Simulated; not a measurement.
# Sr8Zr8HO24: results and run times by method

The system is a supercell of composition Sr8Zr8HO24 with a charge of −1 per cell. A run at the HSE06 level (41 atoms, 1×1×1 shifted k mesh) took 13 s, on one NVIDIA H100 GPU and 2 threads of an AMD EPYC 7R13 (Zen 3).

Cell: 41 atoms, edges of 8.260 Å, angles of 90°, 13.75 Å³ per atom. Single points with forces, populations and analysis of states, run with an electronic-structure code. Settings: a 1×1×1 shifted k mesh; no spin polarisation; symmetry off. Each one ran with one NVIDIA H100 GPU and 2 threads of an AMD EPYC 7R13 (Zen 3).

| Method | Basis | Gap (eV) | Largest force (eV/Å) | Wall time |
| --- | --- | --- | --- | --- |
| r²SCAN | PAW, 500 eV | 3.66 | 0.099 | 4.8 s |
| HSE06 | PAW, 420 eV | 4.62 | 0.153 | 13 s |

No ratio is drawn from the two times, since the runs differ in settings.

The HSE06 run was launched with `dft run in.yaml --threads 2 --pin off --max-ram 20900MiB --runs-dir r --events-out ev --progress --plain --backend cuda --devices 0, --max-vram 18GiB`.

Each time is the wall time of a single run on a host shared with other jobs, which makes it rough. Other jobs may have used the GPU too. The times of the program are those of a development build of December 2026. Gaps lie between the cell's highest filled and lowest empty level on the k mesh. The 1×1×1 mesh is coarse, and a denser one would cost more. The results hold for the settings shown, and need not be converged.
